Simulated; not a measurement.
# Timings for C2H8AsN: PBE, CCSD(T) and more

C2H8AsN (SMILES CNC[AsH2]) has 12 atoms, and is taken here as neutral and with spin multiplicity 1. A run at the CCSD(T)/def2-TZVPP level (253 basis functions) finished in 88 s, on 4 threads of an Intel Xeon Platinum 8559C (Emerald Rapids). Every run below took under five minutes.

Neighbour distances include: C–As 1.97 Å, C–N 1.44 to 1.45 Å, As–H 1.52 to 1.53 Å, N–H 1.01 Å. Single points, computed with an electronic-structure code. Each one ran with 4 threads of an Intel Xeon Platinum 8559C (Emerald Rapids).

| Method | Basis | Energy (hartree) | Correlation energy (hartree) | HOMO–LUMO gap (eV) | Dipole (D) | Wall time | Notes |
| --- | --- | --- | --- | --- | --- | --- | --- |
| PBE-D4 | def2-TZVPP (253 functions) | −2371.16771 | – | 4.75 | 1.32 | 1.4 s | also forces |
| r²SCAN-D4 | def2-TZVPP (253 functions) | −2371.58925 | – | 5.39 | 1.39 | 2.3 s | also forces |
| PBE0-D4 | def2-TZVPP (253 functions) | −2371.25120 | – | 6.98 | – | 1.8 s |  |
| ωB97M-V | def2-TZVPP (253 functions) | −2371.47562 | – | 10.96 | 1.30 | 6.0 s | also forces |
| ωB97X-V | def2-TZVPP (253 functions) | −2371.43434 | – | 11.34 | – | 4.3 s |  |
| B2PLYP | def2-TZVPP (253 functions) | −2371.18260 | – | – | – | 3.2 s | 12 frozen orbitals |
| MP2 | def2-QZVPP (500 functions) | −2370.28200 | −1.16485 | – | – | 17 s | 12 frozen orbitals |
| CCSD(T) | def2-TZVPP (253 functions) | −2369.98421 | −0.91903 | – | – | 88 s | 12 frozen orbitals |

With matching settings and hardware, r²SCAN-D4/def2-TZVPP took about 1.6 times as long as PBE-D4/def2-TZVPP, and ωB97M-V/def2-TZVPP about 4.1 times. No ratio to PBE-D4/def2-TZVPP is drawn for the other higher levels, since the runs differ in settings.

The CCSD(T)/def2-TZVPP run was launched with `dft run in.yaml --threads 4 --pin off --events-out ev --progress --plain --max-ram 10444MiB`.

Each time is the wall time of a single run on a shared host, where other jobs can slow it. The times of the program are those of a development build of December 2026. Unless noted, its times include a search for a lower state from other starts. Results belong to these settings; their convergence is not shown here.
